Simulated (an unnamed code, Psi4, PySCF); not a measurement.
# Timings for GeH2I2: PBE, CCSD(T) and more

GeH2I2 (SMILES [I][GeH2][I]) has 5 atoms, and is taken here as neutral and with spin multiplicity 1. A run at the CCSD(T)/def2-TZVPP level (176 basis functions) needed 85 s in the unnamed code, on 4 threads of an AMD EPYC.

Neighbour distances: Ge–I 2.50 Å, Ge–H 1.53 Å. Single points, computed with the unnamed code. Settings: core potential. Each one ran with 4 threads of an AMD EPYC.

| Method | Basis | Energy (hartree) | Correlation energy (hartree) | HOMO–LUMO gap (eV) | Dipole (D) | Wall time | Notes |
| --- | --- | --- | --- | --- | --- | --- | --- |
| LDA | def2-TZVPP (176 functions) | −2669.69276 | – | 3.78 | – | 6.0 s |  |
| BLYP-D4 | def2-TZVPP (176 functions) | −2673.64856 | – | 3.74 | – | 8.1 s |  |
| B97M-V | def2-TZVPP (176 functions) | −2673.27835 | – | 4.42 | – | 21 s |  |
| r²SCAN-D4 | def2-TZVPP (176 functions) | −2673.92336 | – | 4.35 | 1.19 | 15 s | also forces |
| CAM-B3LYP-D4 | def2-TZVPP (176 functions) | −2673.82753 | – | 7.92 | – | 16 s |  |
| HSE06-D4 | def2-TZVPP (176 functions) | −2673.46611 | – | 5.03 | – | 16 s |  |
| PBE0-D4 | def2-TZVPP (176 functions) | −2673.46885 | – | 5.78 | – | 13 s |  |
| B2PLYP | def2-TZVPP (176 functions) | −2672.99341 | – | – | – | 24 s | 17 frozen orbitals |
| MP2 | def2-QZVPP (313 functions) | −2671.83230 | −1.85171 | – | – | 55 s | 17 frozen orbitals |
| RPA@PBE | def2-TZVPP (176 functions) | −2671.51352 | −1.62724 | – | – | 19 s | 17 frozen orbitals |
| CCSD(T) | def2-TZVPP (176 functions) | −2671.15911 | −1.22318 | – | – | 85 s | 17 frozen orbitals |

No ratio to LDA/def2-TZVPP is drawn for the higher levels, because of different settings or possibly different loads on the hosts.

Neighbour distances: Ge–I 2.50 Å, Ge–H 1.53 Å. Single points, run with PySCF 2.14.0. Settings: def2-TZVPP (176 functions); core potential. Hardware for each run: 1 thread of an Arm Neoverse V2.

| Method | Energy (hartree) | Correlation energy (hartree) | HOMO–LUMO gap (eV) | Dipole (D) | Notes |
| --- | --- | --- | --- | --- | --- |
| PBE-D4 | −2673.36038 | – | 3.87 | 1.11 |  |
| r²SCAN-D4 | −2673.92336 | – | 4.35 | 1.20 |  |
| ωB97M-V | −2673.54090 | – | 9.66 | 1.27 |  |
| B2PLYP | −2672.99341 | – | – | – | 17 frozen orbitals |
| MP2 | −2671.18154 | −1.24561 | – | – | 17 frozen orbitals |

No ratio to PBE-D4 is drawn for the higher levels, since the runs differ in settings.

Another geometry was used too. Neighbour distances: Ge–I 2.51 Å, Ge–H 1.53 Å. Single points, computed with Psi4 1.11. Settings: def2-TZVPP (176 functions); density fitting; core potential. Hardware for each run: 2 threads of an Intel Xeon Platinum 8259CL (Cascade Lake).

| Method | Energy (hartree) | Correlation energy (hartree) | HOMO–LUMO gap (eV) | Dipole (D) | Notes |
| --- | --- | --- | --- | --- | --- |
| PBE-D4 | −2673.36046 | – | 3.86 | 1.10 |  |
| r²SCAN-D4 | −2673.92275 | – | 4.34 | 1.19 |  |
| B3LYP-D4 | −2673.94558 | – | 5.26 | 1.18 |  |
| CCSD(T) | −2671.15928 | −1.22338 | – | – | 17 frozen orbitals; density fitting for correlation |

No ratio to PBE-D4 is drawn for r²SCAN-D4, B3LYP-D4 or CCSD(T), since the runs differ in settings.

The CCSD(T)/def2-TZVPP (unnamed code) run was launched with `dft run in.yaml --threads 4 --pin off --events-out ev --progress --plain --max-ram 10444MiB`.

Each time is the wall time of a single run on a host shared with other jobs, which makes it rough. The unnamed code was a development build of December 2026, and later builds may differ in speed. Unless noted, its times include a search for a lower state from other starts. Results belong to these settings; their convergence is not shown here.
